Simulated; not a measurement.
# Timings for C2H5AlBBr: HF and r²SCAN

C2H5AlBBr has 10 atoms, and is taken here as neutral and with spin multiplicity 1. A run at the r²SCAN-D4/def2-SVP level (117 basis functions) needed 3.0 s, on 2 threads of an Arm Neoverse V1. Every run below took under ten seconds.

Neighbour distances include: Al–Br 2.26 Å, Al–C 2.03 Å, Al–B 2.28 Å, C–C 1.49 Å. Single points, run with an electronic-structure code. Hardware for each run: 2 threads of an Arm Neoverse V1.
- r²SCAN-D4 (def2-SVP, 117 functions; no search from other starts): 3.0 s; energy −2920.09700 hartree
- HF (STO-3G, 47 functions): 0.33 s; energy −2885.77195 hartree

No cost ratio is given, since the runs differ in settings.

The r²SCAN-D4/def2-SVP run was launched with `dft run input.yaml --threads 2 --pin off --max-ram 4350MiB --events-out events.jsonl --progress --plain --runs-dir runs`.

Each time is the wall time of a single run on a shared host, where other jobs can slow it. The program was a development build of December 2026, and later builds may differ in speed. Unless noted, its times include a search for a lower state from other starts. Results belong to these settings; their convergence is not shown here.
